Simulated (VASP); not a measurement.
# Mg7SiN6 at 3 levels of theory: results, times and hardware

The system is a periodic cell of composition Mg7SiN6. A run at the r²SCAN level (28 atoms, 6×6×6 k mesh) needed 17 min in VASP, on one NVIDIA H100 GPU and 2 MPI ranks on an AMD EPYC 7R13 (Zen 3).

Cell: 28 atoms, space group Ibam, edges of 8.195 Å, angles of 140.8°, 102.2° and 90.7°, 11.63 Å³ per atom. Single points with forces, stress and field gradients, run with VASP 6.6.1. Settings: plane waves to 520 eV with PAW (Mg, N, Si); a 6×6×6 k mesh; no spin polarisation.
- PBE: 28 min with 4 MPI ranks on an AMD EPYC 7R43 (Zen 3); gap 1.55 eV, pressure −0.5 GPa, largest force 0.021 eV/Å
- revPBE: 20 min with 4 MPI ranks on an Intel Xeon Platinum 8375C (Ice Lake); gap 1.58 eV, pressure 1.9 GPa, largest force 0.033 eV/Å
- r²SCAN: 17 min on one NVIDIA H100 GPU and 2 MPI ranks on an AMD EPYC 7R13 (Zen 3); gap 2.07 eV, pressure −4.3 GPa, largest force 0.164 eV/Å

No ratio to PBE is drawn for r²SCAN, since the runs differ in hardware and settings. The gap is 0.52 eV wider with r²SCAN than with PBE. The time of r²SCAN includes a first step with PBE, which took 7.9 min. A busy host probably lengthened the runs of PBE and r²SCAN.

Each step of the r²SCAN run was launched with `mpirun -np 2 vasp_std > vasp.out`.

Times are wall-clock times, each measured once on a host shared with other jobs, which makes it rough. Other jobs may have used the GPU too. Gaps are read on the k mesh, which can miss the band edges. The results hold for the settings shown, and need not be converged.
